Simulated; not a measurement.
# What PBE and r²SCAN cost for OsRu3

The system is a crystal of composition OsRu3. A relaxation of cell and atoms at the r²SCAN level (4 atoms, 6×6×6 k mesh) took 30 s, on 1 thread of an Arm Neoverse V1. Every run below took under a minute.

Starting cell: 4 atoms, space group Fm-3m, edges of 4.360 Å, angles of 60°, 14.66 Å³ per atom. Relaxations of cell and atoms, computed with an electronic-structure code. Settings: a 6×6×6 k mesh; no spin polarisation. Hardware for each run: 1 thread of an Arm Neoverse V1.
- PBE (plane waves to 420 eV with PAW): 9.7 s; relaxed volume 14.34 Å³/atom, no gap
- r²SCAN (plane waves to 500 eV with PAW): 30 s; relaxed volume 14.04 Å³/atom, no gap

No ratio is drawn from the two times, since the runs differ in settings.

The r²SCAN run was launched with `dft run input.yaml --threads 1 --pin off --max-ram 3072MiB --backend cpu --events-out ev --progress --plain --runs-dir out`.

Each time is the wall time of a single run on a shared host, where other jobs can slow it. The program was a development build of December 2026, and later builds may differ in speed. Results belong to these settings; their convergence is not shown here.
